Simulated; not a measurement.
# GaGeNH5Cl at 2 levels of theory: results, times and hardware

GaGeNH5Cl (SMILES [NH2][Ge+]([Cl])[GaH3-]) has 9 atoms, and is taken here as neutral and with spin multiplicity 1. A run at the r²SCAN-D4/def2-SVP level (121 basis functions) needed 1.6 s, on 2 threads of an Intel Xeon 6975P-C (Granite Rapids).

Neighbour distances include: Ga–Ge 2.77 Å, Ge–Cl 2.13 Å, Ge–N 1.81 Å, Ga–H 1.56 Å. Single points, computed with an electronic-structure code. Each run used 2 threads of an Intel Xeon 6975P-C (Granite Rapids).
- r²SCAN-D4 (def2-SVP, 121 functions; no search from other starts): 1.6 s; energy −4519.08635 hartree, HOMO–LUMO gap 4.18 eV
- HF (STO-3G, 55 functions): 0.44 s; energy −4463.91206 hartree

No ratio is drawn from the two times, since the runs differ in settings.

The r²SCAN-D4/def2-SVP run was launched with `dft run input.yaml --threads 2 --pin off --max-ram 4350MiB --events-out events.jsonl --progress --plain --runs-dir runs`.

Times are wall-clock times, each measured once on a shared host, where other jobs can slow it. The times of the program are those of a development build of December 2026. Unless noted, its times include a search for a lower state from other starts. The results hold for the settings shown, and need not be converged.
